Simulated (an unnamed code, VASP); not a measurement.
# How long does HSE06 take for NaSr8Hf8O24?

The system is a supercell of composition NaSr8Hf8O24 with a charge of +1 per cell. A run at the HSE06 level (41 atoms, 1×1×1 shifted k mesh) needed 15 s in the unnamed code, on one NVIDIA GB300 GPU and 8 threads of an Arm Neoverse V2.

Cell: 41 atoms, edges of 8.211 Å, angles of 90°, 13.50 Å³ per atom. Single point with forces, populations and analysis of states, run with the unnamed code. Settings: plane waves to 420 eV with PAW; a 1×1×1 shifted k mesh; no spin polarisation; symmetry off. HSE06 took 15 s on one NVIDIA GB300 GPU and 8 threads of an Arm Neoverse V2. Result: gap 6.24 eV, largest force 0.098 eV/Å.

Cell: 41 atoms, edges of 8.211 Å, angles of 90°, 13.50 Å³ per atom. Its atoms' positions may differ from those above. Single point with forces, stress and fields on a grid, computed with VASP 6.6.1. Settings: plane waves to 520 eV with PAW (Hf_pv, Na_pv, O, Sr_sv); a 1×1×1 shifted k mesh; no spin polarisation; symmetry off; PBEsol. Result: largest force 0.108 eV/Å.

A busy host probably lengthened the run of PBEsol.

The HSE06 run was launched with `dft run in.yaml --threads 8 --pin off --max-ram 118750MiB --runs-dir r --events-out ev --progress --plain --backend cuda --devices 0,`.

Each time is the wall time of a single run on a host shared with other jobs, which makes it rough. Other jobs may have used the GPU too. The unnamed code was a development build of December 2026, and later builds may differ in speed. Gaps lie between the cell's highest filled and lowest empty level on the k mesh. The 1×1×1 mesh is coarse, and a denser one would cost more. Results belong to these settings; their convergence is not shown here.
